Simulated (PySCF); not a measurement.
What CAM-B3LYP and PBE0 cost for BeH2SeF2

BeH2SeF2 has 6 atoms, and is taken here as neutral and with spin multiplicity 1. An NMR calculation at the PBE0/pcSseg-2 level (184 basis functions) took 28 s in PySCF, on 1 thread of an Arm Neoverse N1. Every run below took under a minute.

Neighbour distances: Be–Se 2.42 Å, Be–F 1.41 Å, Se–H 1.47 Å. TDDFT calculation with polarisability, computed with PySCF 2.14.0 (with in-house routines). Settings: def2-TZVPD (177 functions); density fitting. CAM-B3LYP (6 singlets and 2 triplets) took 31 s on 1 thread of an Arm Neoverse N1. Result: lowest singlet excitation 6.12 eV, HOMO–LUMO gap 9.83 eV.

The geometry is the same as above. NMR calculation with field gradients, run with PySCF 2.14.0 (with in-house routines). Settings: pcSseg-2 (184 functions); density fitting. PBE0 took 28 s on 1 thread of an Arm Neoverse N1. Result: mean H shielding 28.87 ppm, HOMO–LUMO gap 7.84 eV.

Each time is the wall time of a single run on a host shared with other jobs, which makes it rough. Results belong to these settings; their convergence is not shown here.
